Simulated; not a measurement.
# Timings for SnSiNH7: LDA, CCSD(T) and more

SnSiNH7 (SMILES N[SiH2][SnH3]) has 10 atoms, and is taken here as neutral and with spin multiplicity 1. A run at the CCSD(T)/def2-TZVPP level (221 basis functions) finished in 3.2 min, on 2 threads of an Arm Neoverse V1. Every run below took under five minutes.

Neighbour distances include: Sn–Si 2.56 Å, Si–N 1.72 Å, Sn–H 1.71 Å, Si–H 1.49 to 1.50 Å. Single points, run with an electronic-structure code. Settings: core potential. Hardware for each run: 2 threads of an Arm Neoverse V1.

| Method | Basis | Energy (hartree) | Correlation energy (hartree) | HOMO–LUMO gap (eV) | Dipole (D) | Wall time | Notes |
| --- | --- | --- | --- | --- | --- | --- | --- |
| LDA | def2-TZVPP (221 functions) | −560.78408 | – | 4.89 | – | 2.0 s |  |
| revPBE-D4 | def2-TZVPP (221 functions) | −562.77634 | – | 5.01 | – | 3.2 s |  |
| B97M-V | def2-TZVPP (221 functions) | −562.71480 | – | 5.46 | – | 15 s |  |
| r²SCAN-D4 | def2-TZVPP (221 functions) | −562.81374 | – | 5.59 | 1.78 | 8.0 s | also forces |
| CAM-B3LYP-D4 | def2-TZVPP (221 functions) | −562.76253 | – | 9.25 | – | 5.5 s |  |
| HSE06-D4 | def2-TZVPP (221 functions) | −562.60028 | – | 6.25 | – | 5.0 s |  |
| PBE0-D4 | def2-TZVPP (221 functions) | −562.61278 | – | 7.01 | – | 4.3 s |  |
| PBE-QIDH | def2-TZVPP (221 functions) | −562.31953 | – | – | – | 9.5 s | 10 frozen orbitals |
| MP2 | def2-QZVPP (419 functions) | −561.78605 | −0.92134 | – | – | 30 s | 10 frozen orbitals |
| RPA@PBE | def2-TZVPP (221 functions) | −561.91858 | −1.11655 | – | – | 9.0 s | 10 frozen orbitals |
| CCSD(T) | def2-TZVPP (221 functions) | −561.59356 | −0.74281 | – | – | 3.2 min | 10 frozen orbitals |

With matching settings and hardware, PBE-QIDH/def2-TZVPP took about 4.9 times as long as LDA/def2-TZVPP, RPA@PBE/def2-TZVPP about 4.6 times and CCSD(T)/def2-TZVPP about 98 times. No ratio to LDA/def2-TZVPP is drawn for r²SCAN-D4/def2-TZVPP or MP2/def2-QZVPP, since the runs differ in settings.

The CCSD(T)/def2-TZVPP run was launched with `dft run in.yaml --threads 2 --pin off --events-out ev --progress --plain --max-ram 4352MiB`.

Times are wall-clock times, each measured once on a host shared with other jobs, which makes it rough. The program was a development build of December 2026, and later builds may differ in speed. Unless noted, its times include a search for a lower state from other starts. The results hold for the settings shown, and need not be converged.
